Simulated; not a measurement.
# C4H10Te at 2 levels of theory: results, times and hardware

C4H10Te (SMILES C=CC.C[TeH]) has 15 atoms, and is taken here as neutral and with spin multiplicity 1. A run at the r²SCAN-D4/def2-SVP level (132 basis functions) needed 4.8 s, on 2 threads of an Arm Neoverse N1.

Neighbour distances: C–Te 2.15 Å, C–C 1.32 to 1.49 Å, Te–H 1.65 Å, C–H 1.08 to 1.09 Å. No bond of normal length joins C3H6 and CH4Te, which come within 2.79 Å. Single points, computed with an electronic-structure code. Each run used 2 threads of an Arm Neoverse N1.

| Method | Basis | Energy (hartree) | Wall time | Notes |
| --- | --- | --- | --- | --- |
| r²SCAN-D4 | def2-SVP (132 functions) | −426.29839 | 4.8 s | no search from other starts; core potential |
| HF | STO-3G (57 functions) | −6702.50744 | 0.84 s |  |

No ratio is drawn from the two times, since the runs differ in settings.

The r²SCAN-D4/def2-SVP run was launched with `dft run input.yaml --threads 2 --pin off --max-ram 4350MiB --events-out events.jsonl --progress --plain --runs-dir runs`.

Each time is the wall time of a single run on a host shared with other jobs, which makes it rough. The program was a development build of December 2026, and later builds may differ in speed. Unless noted, its times include a search for a lower state from other starts. Results belong to these settings; their convergence is not shown here.
